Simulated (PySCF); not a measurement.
# CH3AlClFSSi: results and run times by method

CH3AlClFSSi (SMILES F[SiH]1C[S][Al]1[Cl]) has 9 atoms, and is taken here as neutral and with spin multiplicity 1. A run at the PBE0/def2-SVP level (115 basis functions) finished in 55 s in PySCF, on 1 thread of an Intel Xeon at 2.7 GHz.

Neighbour distances include: Al–Cl 2.09 Å, Al–S 2.19 Å, Al–Si 2.40 Å, Si–F 1.60 Å. Single points with forces, run with PySCF 2.14.0. Each run used 1 thread of an Intel Xeon at 2.7 GHz.
- TPSS (3-21G, 76 functions): 47 s; energy −1522.48855 hartree, HOMO–LUMO gap 3.87 eV, dipole 1.85 D
- HF (def2-SVP, 115 functions): 17 s; energy −1526.54742 hartree, HOMO–LUMO gap 11.05 eV, dipole 0.81 D
- B3LYP (6-31G*, 112 functions; Cartesian functions): 72 s; energy −1530.22805 hartree, HOMO–LUMO gap 5.17 eV, dipole 1.28 D
- PBE0 (def2-SVP, 115 functions): 55 s; energy −1529.01976 hartree, HOMO–LUMO gap 5.58 eV, dipole 0.84 D

With matching settings and hardware, PBE0/def2-SVP took about 3.3 times as long as HF/def2-SVP. No ratio to HF/def2-SVP is drawn for B3LYP/6-31G*, since the runs differ in settings.

The PBE0/def2-SVP run was launched with `OMP_NUM_THREADS=1 python calc.py`.

Each time is the wall time of a single run on a shared host, where other jobs can slow it. The results hold for the settings shown, and need not be converged.
